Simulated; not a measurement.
# C4H3N3S: results and run times by method

C4H3N3S (SMILES Cc1nsc(C#N)n1) has 11 atoms, and is taken here as neutral and with spin multiplicity 1. A run at the CCSD(T)/def2-SVP level (131 basis functions) finished in 23 s, on 4 threads of an Arm Neoverse V1. Every run below took under a minute.

Neighbour distances include: N–S 1.66 Å, C–S 1.75 Å, C–N 1.16 to 1.37 Å, C–C 1.43 to 1.49 Å. Single points, computed with an electronic-structure code. Hardware for each run: 4 threads of an Arm Neoverse V1.

| Method | Basis | Energy (hartree) | Correlation energy (hartree) | Wall time | Notes |
| --- | --- | --- | --- | --- | --- |
| MP2 | def2-TZVPP (301 functions) | −715.58031 | −1.38526 | 8.4 s | 12 frozen orbitals |
| CCSD(T) | def2-SVP (131 functions) | −714.89596 | −1.21063 | 23 s | 12 frozen orbitals |

No cost ratio is given, since the runs differ in settings.

Another geometry was used too. Neighbour distances include: N–S 1.61 Å, C–S 1.76 Å, C–N 1.15 to 1.34 Å, C–C 1.40 to 1.48 Å. Single point, run with an electronic-structure code. Settings: def2-SVP (131 functions); no search from other starts. r²SCAN-D4 took 1.8 s on 4 threads of an Arm Neoverse V1. Result: energy −716.08336 hartree.

The CCSD(T)/def2-SVP run was launched with `dft run input.yaml --threads 4 --pin off --max-ram 7830MiB --events-out events.jsonl --progress --plain --runs-dir runs`.

Times are wall-clock times, each measured once on a host shared with other jobs, which makes it rough. The program was a development build of December 2026, and later builds may differ in speed. Unless noted, its times include a search for a lower state from other starts. Results belong to these settings; their convergence is not shown here.
